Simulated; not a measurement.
# The cost of calculations on C3H10AlBO

C3H10AlBO has 16 atoms, and is taken here as neutral and with spin multiplicity 1. A run at the CCSD(T)/def2-SVP level (138 basis functions) needed 16 s, on 2 threads of an Intel Xeon 6975P-C (Granite Rapids). Every run below took under a minute.

Neighbour distances include: Al–O 1.96 Å, Al–C 1.96 to 2.01 Å, C–O 1.41 to 1.47 Å, B–C 1.51 Å. Single points, run with an electronic-structure code. Hardware for each run: 2 threads of an Intel Xeon 6975P-C (Granite Rapids).
- MP2 (def2-TZVPP, 337 functions; 10 frozen orbitals): 13 s; energy −461.89917 hartree, correlation energy −0.94975 hartree
- CCSD(T) (def2-SVP, 138 functions; 10 frozen orbitals): 16 s; energy −461.48123 hartree, correlation energy −0.86300 hartree

No cost ratio is given, since the runs differ in settings.

Another geometry was used too. Neighbour distances include: Al–O 1.84 Å, Al–C 2.00 to 2.02 Å, C–O 1.41 to 1.49 Å, B–C 1.53 Å. Single point, run with an electronic-structure code. Settings: def2-SVP (138 functions); no search from other starts. r²SCAN-D4 took 2.2 s on 2 threads of an Intel Xeon 6975P-C (Granite Rapids). Result: energy −462.39696 hartree, HOMO–LUMO gap 5.14 eV.

The CCSD(T)/def2-SVP run was launched with `dft run input.yaml --threads 2 --pin off --max-ram 5220MiB --events-out events.jsonl --progress --plain --runs-dir runs`.

Times are wall-clock times, each measured once on a host shared with other jobs, which makes it rough. The program was a development build of December 2026, and later builds may differ in speed. Unless noted, its times include a search for a lower state from other starts. Results belong to these settings; their convergence is not shown here.
